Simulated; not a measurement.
# Cd5Se5: results and run times by method

Cd5Se5 has 10 atoms, and is taken here as neutral and with spin multiplicity 3, which need not be its ground state. A run at the r²SCAN-D4/def2-SVP level (315 basis functions) took 35 s, on 4 threads of an Intel Xeon 6975P-C (Granite Rapids), building on an earlier run.

Neighbour distances: Cd–Cd 3.46 to 3.58 Å, Cd–Se 2.45 to 2.46 Å. Single points, computed with an electronic-structure code. Settings: def2-SVP (315 functions); unrestricted; no search from other starts; core potential. Each run used 4 threads of an Intel Xeon 6975P-C (Granite Rapids).
- PBE-D4: 17 s; energy −12843.49171 hartree
- r²SCAN-D4 (started from an earlier run): 35 s; energy −12845.52710 hartree

No ratio is drawn from the two times, since the runs differ in settings.

The r²SCAN-D4 run was launched with `dft run in.yaml --threads 4 --pin off --events-out ev --progress --plain --max-ram 6963MiB`.

Times are wall-clock times, each measured once on a shared host, where other jobs can slow it. The times of the program are those of a development build of December 2026. Results belong to these settings; their convergence is not shown here.
